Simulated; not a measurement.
# NaMg14Sn: results and run times by method

The system is a crystal of composition NaMg14Sn. A run at the r²SCAN level (16 atoms, 6×6×3 k mesh) finished in 61 s, on 1 thread of an Intel Xeon 6975P-C (Granite Rapids). Every run below took under five minutes.

Cell: 16 atoms, space group P-6m2, edges of 6.369, 6.369 and 10.673 Å, angles of 90°, 90° and 120°, 23.43 Å³ per atom. Single points with forces, stress, populations and field gradients, run with an electronic-structure code. Settings: a 6×6×3 k mesh; no spin polarisation. Hardware for each run: 1 thread of an Intel Xeon 6975P-C (Granite Rapids).
- PBE (plane waves to 420 eV with PAW): 31 s; no gap, pressure 0.1 GPa, largest force 0.119 eV/Å
- r²SCAN (plane waves to 500 eV with PAW): 61 s; no gap, pressure −0.6 GPa, largest force 0.140 eV/Å

No cost ratio is given, since the runs differ in settings.

The r²SCAN run was launched with `dft run input.yaml --threads 1 --pin off --max-ram 2560MiB --backend cpu --events-out ev --progress --plain --runs-dir out`.

Each time is the wall time of a single run on a host shared with other jobs, which makes it rough. The times of the program are those of a development build of December 2026. The results hold for the settings shown, and need not be converged.
